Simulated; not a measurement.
# What PBE and PBE0 cost for SnTe2

SnTe2 has 3 atoms, and is taken here as neutral and with spin multiplicity 3, which need not be its ground state. A run at the PBE0-D4/def2-TZVPD level (174 basis functions) took 12 s, on 4 threads of an Arm Neoverse V2. Every run below took under a minute.

Neighbour distances: Sn–Te 2.69 Å. Single points, run with an electronic-structure code. Settings: def2-TZVPD (174 functions); unrestricted; no search from other starts; core potential. Hardware for each run: 4 threads of an Arm Neoverse V2.
- PBE-D4 (started from an earlier run): 6.5 s; energy −750.40420 hartree
- r²SCAN-D4 (started from an earlier run): 15 s; energy −750.69998 hartree
- PBE0-D4: 12 s; energy −750.43659 hartree

No ratio to PBE-D4 is drawn for r²SCAN-D4 or PBE0-D4, because of different settings or a start from an earlier run.

The PBE0-D4 run was launched with `dft run in.yaml --threads 4 --pin off --events-out ev --progress --plain --max-ram 3916MiB`.

Each time is the wall time of a single run on a host shared with other jobs, which makes it rough. The times of the program are those of a development build of December 2026. Results belong to these settings; their convergence is not shown here.
